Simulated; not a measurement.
# OsO2 at 9 levels of theory: results, times and hardware

OsO2 has 3 atoms, and is taken here as neutral and with spin multiplicity 5, which need not be its ground state. A run at the CCSD(T)/def2-TZVPP level (118 basis functions) finished in 30 s, on 4 threads of an AMD EPYC 7R43 (Zen 3), building on an earlier run. Every run below took under a minute.

Neighbour distances: Os–O 1.73 Å. Single points, run with an electronic-structure code. Settings: unrestricted; no search from other starts; core potential; started from an earlier run. Each one ran with 4 threads of an AMD EPYC 7R43 (Zen 3).

| Method | Basis | Energy (hartree) | Correlation energy (hartree) | Wall time | Notes |
| --- | --- | --- | --- | --- | --- |
| PBE-D4 | def2-TZVP (102 functions) | −241.05182 | – | 1.7 s |  |
| B97M-V | def2-TZVP (102 functions) | −241.07684 | – | 5.5 s |  |
| r²SCAN-D4 | def2-TZVP (102 functions) | −241.12375 | – | 3.2 s |  |
| B3LYP-D4 | def2-TZVP (102 functions) | −241.16138 | – | 2.0 s |  |
| BHLYP-D4 | def2-TZVP (102 functions) | −240.88503 | – | 2.8 s |  |
| HSE06-D4 | def2-TZVP (102 functions) | −240.95423 | – | 2.3 s |  |
| MP2 | def2-TZVP (102 functions) | −240.46202 | −0.89747 | 2.3 s | 2 frozen orbitals |
| RPA@PBE | def2-TZVP (102 functions) | −240.75919 | −1.26219 | 3.3 s | 2 frozen orbitals |
| CCSD(T) | def2-TZVPP (118 functions) | −240.58062 | −1.00880 | 30 s | 2 frozen orbitals |

No ratio to PBE-D4/def2-TZVP is drawn for the higher levels, because of different settings or a start from an earlier run.

The CCSD(T)/def2-TZVPP run was launched with `dft run in.yaml --threads 4 --pin off --events-out ev --progress --plain --max-ram 3916MiB`.

Each time is the wall time of a single run on a host shared with other jobs, which makes it rough. The program was a development build of December 2026, and later builds may differ in speed. Results belong to these settings; their convergence is not shown here.
